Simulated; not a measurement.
# Timings for Si41C3H32O8: PBE, HSE06 and more

The system is a slab of composition Si41C3H32O8. A run at the HSE06-D3(BJ) level (84 atoms, 1×1×1 k mesh) took 8.1 s, on one NVIDIA H100 GPU and 4 threads of an AMD EPYC 7R13 (Zen 3). Every run below took under ten seconds.

Cell: 84 atoms, edges of 10.862, 10.862 and 24.070 Å, angles of 90°. Single points, computed with an electronic-structure code. Settings: a 1×1×1 k mesh; no spin polarisation. Each run used one NVIDIA H100 GPU and 4 threads of an AMD EPYC 7R13 (Zen 3).

| Method | Basis | Gap (eV) | Largest force (eV/Å) | Wall time | Notes |
| --- | --- | --- | --- | --- | --- |
| LDA | PAW, 420 eV | 1.19 | 0.688 | 2.3 s | also forces |
| PBE | PAW, 420 eV | 1.33 | 0.304 | 2.5 s | also forces |
| r²SCAN | PAW, 500 eV | 1.58 | 0.485 | 3.7 s | also forces |
| HSE06-D3(BJ) | PAW, 420 eV | 2.07 | – | 8.1 s |  |

No ratio to PBE is drawn for r²SCAN or HSE06-D3(BJ), since the runs differ in settings. From PBE to HSE06-D3(BJ) the gap goes from 1.33 to 2.07 eV.

Each time is the wall time of a single run on a shared host, where other jobs can slow it. Other jobs may have used the GPU too. The times of the program are those of a development build of December 2026. Gaps lie between the cell's highest filled and lowest empty level on the k mesh. Results belong to these settings; their convergence is not shown here.
